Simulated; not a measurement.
# Rb2HfS3: results and run times by method

The system is a crystal of composition Rb2HfS3. A run at the r²SCAN level (6 atoms, 8×4×4 k mesh) finished in 31 s, on 1 thread of an Intel Xeon 6975P-C (Granite Rapids). Every run below took under a minute.

Starting cell: 6 atoms, space group Amm2, edges of 3.894, 6.879 and 6.879 Å, angles of 72.7°, 90° and 90°, 29.33 Å³ per atom. Relaxation of cell and atoms, computed with an electronic-structure code. Settings: plane waves to 420 eV with PAW; a 3×2×2 k mesh; no spin polarisation. PBE took 38 s on 1 thread of an Intel Xeon 6975P-C (Granite Rapids). Result: relaxed volume 44.34 Å³/atom, gap 2.19 eV.

Another cell: 6 atoms, space group Amm2, edges of 3.761, 8.501 and 8.501 Å, angles of 98.2°, 90° and 90°, 44.82 Å³ per atom. Single point with forces and stress, computed with an electronic-structure code. Settings: plane waves to 500 eV with PAW; an 8×4×4 k mesh; no spin polarisation. r²SCAN took 31 s on 1 thread of an Intel Xeon 6975P-C (Granite Rapids). Result: gap 2.50 eV, pressure −0.4 GPa, largest force 0.231 eV/Å.

The r²SCAN run was launched with `dft run input.yaml --threads 1 --pin off --max-ram 2560MiB --backend cpu --events-out ev --progress --plain --runs-dir out`.

Each time is the wall time of a single run on a host shared with other jobs, which makes it rough. The times of the program are those of a development build of December 2026. Gaps are read on the k mesh, which can miss the band edges. The results hold for the settings shown, and need not be converged.
